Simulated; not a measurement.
# How long does CCSD(T) take for C4H4BClS?

C4H4BClS (SMILES Bc1sccc1Cl) has 11 atoms, and is taken here as neutral and with spin multiplicity 1. A run at the CCSD(T)/def2-SVP level (126 basis functions) needed 18 s, on 2 threads of an Arm Neoverse V2. Every run below took under a minute.

Neighbour distances include: C–Cl 1.73 Å, C–S 1.71 to 1.75 Å, C–C 1.38 to 1.42 Å, B–C 1.52 Å. Single points, run with an electronic-structure code. Each one ran with 2 threads of an Arm Neoverse V2.
- MP2 (def2-TZVPP, 295 functions; 15 frozen orbitals): 9.9 s; energy −1036.66806 hartree, correlation energy −1.09419 hartree
- CCSD(T) (def2-SVP, 126 functions; 15 frozen orbitals): 18 s; energy −1036.03437 hartree, correlation energy −0.95695 hartree

No ratio is drawn from the two times, since the runs differ in settings.

Another geometry was used too. Neighbour distances include: C–Cl 1.71 Å, C–S 1.71 to 1.75 Å, C–C 1.36 to 1.41 Å, B–C 1.52 Å. Single point, run with an electronic-structure code. Settings: def2-SVP (126 functions); no search from other starts. r²SCAN-D4 took 2.4 s on 2 threads of an Arm Neoverse V2. Result: energy −1037.48878 hartree, HOMO–LUMO gap 3.57 eV.

The CCSD(T)/def2-SVP run was launched with `dft run input.yaml --threads 2 --pin off --max-ram 5220MiB --events-out events.jsonl --progress --plain --runs-dir runs`.

Each time is the wall time of a single run on a shared host, where other jobs can slow it. The times of the program are those of a development build of December 2026. Unless noted, its times include a search for a lower state from other starts. Results belong to these settings; their convergence is not shown here.
